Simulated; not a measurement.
# Timings for CH4F3NTi: HF and r²SCAN

CH4F3NTi has 10 atoms, and is taken here as neutral and with spin multiplicity 3, which need not be its ground state. A run at the r²SCAN-D4/def2-SVP level (121 basis functions) took 8.4 s, on 2 threads of an Arm Neoverse V1.

Neighbour distances: Ti–F 1.71 Å, Ti–N 1.83 Å, C–H 1.08 to 1.12 Å. No bond of normal length joins CH4 and TiNF3, which come within 1.74 Å. Single points, run with an electronic-structure code. Settings: unrestricted. Each one ran with 2 threads of an Arm Neoverse V1.

| Method | Basis | Energy (hartree) | Wall time | Notes |
| --- | --- | --- | --- | --- |
| r²SCAN-D4 | def2-SVP (121 functions) | −1243.75235 | 8.4 s | no search from other starts |
| HF | STO-3G (47 functions) | −1227.67087 | 1.2 s |  |

No cost ratio is given, since the runs differ in settings.

The r²SCAN-D4/def2-SVP run was launched with `dft run input.yaml --threads 2 --pin off --max-ram 5220MiB --events-out events.jsonl --progress --plain --runs-dir runs`.

Times are wall-clock times, each measured once on a host shared with other jobs, which makes it rough. The program was a development build of December 2026, and later builds may differ in speed. Unless noted, its times include a search for a lower state from other starts. Results belong to these settings; their convergence is not shown here.
